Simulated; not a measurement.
How long does CCSD(T) take for CH8O4Si2?

CH8O4Si2 (SMILES CO[SiH](O)O[SiH2]O) has 15 atoms, and is taken here as neutral and with spin multiplicity 1. A run at the CCSD(T)/def2-TZVPP level (351 basis functions) finished in 15 s, on one NVIDIA H100 GPU and 2 threads of an AMD EPYC 7R13 (Zen 3). Every run below took under a minute.

Neighbour distances include: Si–O 1.62 to 1.65 Å, C–O 1.41 Å, Si–H 1.48 Å, O–H 0.96 Å. Single points, run with an electronic-structure code. Hardware for each run: one NVIDIA H100 GPU and 2 threads of an AMD EPYC 7R13 (Zen 3).

Method     Basis                       Energy (hartree)  Correlation energy (hartree)  HOMO–LUMO gap (eV)  Dipole (D)  Wall time  Notes
PBE-D4     def2-TZVPP (351 functions)  −922.54296        –                             6.67                2.88        2.4 s      also forces
r²SCAN-D4  def2-TZVPP (351 functions)  −923.00233        –                             7.66                2.94        2.7 s      also forces
B3LYP-D4   def2-TZVPP (351 functions)  −923.28856        –                             8.47                2.96        2.7 s      also forces
PBE0-D4    def2-TZVPP (351 functions)  −922.61077        –                             9.03                –           2.1 s
ωB97X-V    def2-TZVPP (351 functions)  −923.01710        –                             13.41               –           2.9 s
B2PLYP     def2-TZVPP (351 functions)  −922.75692        –                             –                   –           2.8 s      15 frozen orbitals
MP2        def2-QZVPP (665 functions)  −921.79419        −1.46974                      –                   –           6.5 s      15 frozen orbitals
CCSD(T)    def2-TZVPP (351 functions)  −921.73970        −1.45182                      –                   –           15 s       15 frozen orbitals

No ratio to PBE-D4/def2-TZVPP is drawn for the higher levels, because of different settings or a GPU on a shared host.

The CCSD(T)/def2-TZVPP run was launched with:
    dft run in.yaml --threads 2 --pin off --events-out ev --progress --plain --max-ram 22528MiB --backend cuda --devices 0, --max-vram 18GiB

Each time is the wall time of a single run on a host shared with other jobs, which makes it rough. Other jobs may have used the GPU too. The program was a development build of December 2026, and later builds may differ in speed. Unless noted, its times include a search for a lower state from other starts. Results belong to these settings; their convergence is not shown here.
